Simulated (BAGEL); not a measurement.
# What HF and B3LYP cost for CH7BP

CH7BP (SMILES C[BH2-]P) has 10 atoms, and is taken here with a charge of −1 and with spin multiplicity 1. A run at the B3LYP/def2-SVPD level (120 basis functions) took 14 s in BAGEL, on 1 thread of an Arm Neoverse V1.

Neighbour distances include: B–P 2.02 Å, B–C 1.64 Å, P–H 1.39 Å, C–H 1.09 Å. Single points, run with BAGEL 1.2.2. Settings: def2-SVPD (120 functions); density fitting with qzvpp-jkfit. Each run used 1 thread of an Arm Neoverse V1.

| Method | Energy (hartree) | HOMO–LUMO gap (eV) | Wall time |
| --- | --- | --- | --- |
| HF | −407.21499 | 9.57 | 1.4 s |
| B3LYP | −408.43139 | 5.25 | 14 s |
| PBE0 | −408.18013 | 5.66 | 14 s |

No ratio to HF is drawn for B3LYP or PBE0, because of a very short run.

The B3LYP run was launched with `BAGEL_NUM_THREADS=1 BAGEL input.json > input.out`.

Each time is the wall time of a single run on a shared host, where other jobs can slow it. Results belong to these settings; their convergence is not shown here.
